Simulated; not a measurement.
# The cost of calculations on CH3BS

CH3BS has 6 atoms, and is taken here as neutral and with spin multiplicity 3, which need not be its ground state. A run at the r²SCAN-D4/def2-SVP level (61 basis functions) needed 1.2 s, on 2 threads of an Arm Neoverse V2. Every run below took under ten seconds.

Neighbour distances: B–C 1.41 Å, S–H 1.33 Å, C–H 1.08 Å. No bond of normal length joins CH2B and HS, which come within 2.40 Å. Single points, run with an electronic-structure code. Settings: unrestricted. Hardware for each run: 2 threads of an Arm Neoverse V2.

| Method | Basis | Energy (hartree) | Wall time | Notes |
| --- | --- | --- | --- | --- |
| r²SCAN-D4 | def2-SVP (61 functions) | −462.51211 | 1.2 s | no search from other starts |
| HF | STO-3G (22 functions) | −456.46700 | 0.26 s |  |

No ratio is drawn from the two times, since the runs differ in settings. ⟨S²⟩ of the unrestricted determinant reaches 2.34, against 2.00 for a pure spin state.

The r²SCAN-D4/def2-SVP run was launched with `dft run input.yaml --threads 2 --pin off --max-ram 4350MiB --events-out events.jsonl --progress --plain --runs-dir runs`.

Times are wall-clock times, each measured once on a shared host, where other jobs can slow it. The times of the program are those of a development build of December 2026. Unless noted, its times include a search for a lower state from other starts. The results hold for the settings shown, and need not be converged.
